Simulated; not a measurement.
# How long does r²SCAN take for IrNi2?

The system is a crystal of composition IrNi2. A relaxation of cell and atoms at the r²SCAN level (6 atoms, 12×12×8 k mesh) finished in 20 min, on 1 thread of an AMD EPYC 7R43 (Zen 3).

Starting cell: 6 atoms, space group P6_3/mmc, edges of 4.082, 4.082 and 5.197 Å, angles of 90°, 90° and 120°, 12.50 Å³ per atom. Relaxation of cell and atoms, computed with an electronic-structure code. Further output: populations and fields on a grid. Settings: plane waves to 500 eV with PAW; a 12×12×8 k mesh; spin-polarised. r²SCAN took 20 min on 1 thread of an AMD EPYC 7R43 (Zen 3). Result: relaxed volume 12.22 Å³/atom, no gap, net moment 4.86 μB.

Starting cell: 6 atoms, space group P6_3/mmc, edges of 4.081, 4.081 and 5.187 Å, angles of 90°, 90° and 120°, 12.47 Å³ per atom. Relaxation of cell and atoms, computed with an electronic-structure code. Further output: populations. Settings: plane waves to 420 eV with PAW; a 12×12×8 k mesh; spin-polarised. PBEsol took 6.6 min on 1 thread of an Arm Neoverse V2. Result: relaxed volume 12.01 Å³/atom, no gap, net moment 3.40 μB.

The r²SCAN run was launched with `dft run input.yaml --threads 1 --pin off --max-ram 2560MiB --backend cpu --events-out ev --progress --plain --runs-dir out`.

Each time is the wall time of a single run on a host shared with other jobs, which makes it rough. The times of the program are those of a development build of December 2026. With spin, its times can include a search for a lower state. Some runs may not have reached the lowest state. The results hold for the settings shown, and need not be converged.
